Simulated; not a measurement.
# The cost of calculations on VSi48C48

The system is a supercell of composition VSi48C48. A run at the HSE06 level (97 atoms, 1×1×1 shifted k mesh) needed 16 min, on 7 threads of an Arm Neoverse V2.

Starting cell: 97 atoms, edges of 9.234, 10.663 and 10.076 Å, angles of 90°, 10.23 Å³ per atom. Relaxation of the atoms, computed with an electronic-structure code. Further output: populations. Settings: plane waves to 420 eV with PAW; a 1×1×1 shifted k mesh; no spin polarisation; symmetry off. PBEsol took 15 s on one NVIDIA H100 GPU and 4 threads of an AMD EPYC 7R13 (Zen 3). Result: no gap.

Cell: 97 atoms, edges of 9.234, 10.663 and 10.076 Å, angles of 90°, 10.23 Å³ per atom. Its atoms' positions may differ from those above. Single point with forces, populations and analysis of states, computed with an electronic-structure code. Settings: plane waves to 420 eV with PAW; a 1×1×1 shifted k mesh; spin-polarised; symmetry off. HSE06 took 16 min on 7 threads of an Arm Neoverse V2. Result: largest force 0.505 eV/Å.

At one k point in this cell, the results of HSE06 may be off. The forces show that the atoms are well away from equilibrium.

The HSE06 run was launched with `dft run in.yaml --threads 7 --pin off --max-ram 26600MiB --runs-dir r --events-out ev --progress --plain`.

Each time is the wall time of a single run on a shared host, where other jobs can slow it. Other jobs may have used the GPU too. The times of the program are those of a development build of December 2026. With spin, its times can include a search for a lower state. The 1×1×1 mesh is coarse, and a denser one would cost more. Results belong to these settings; their convergence is not shown here.
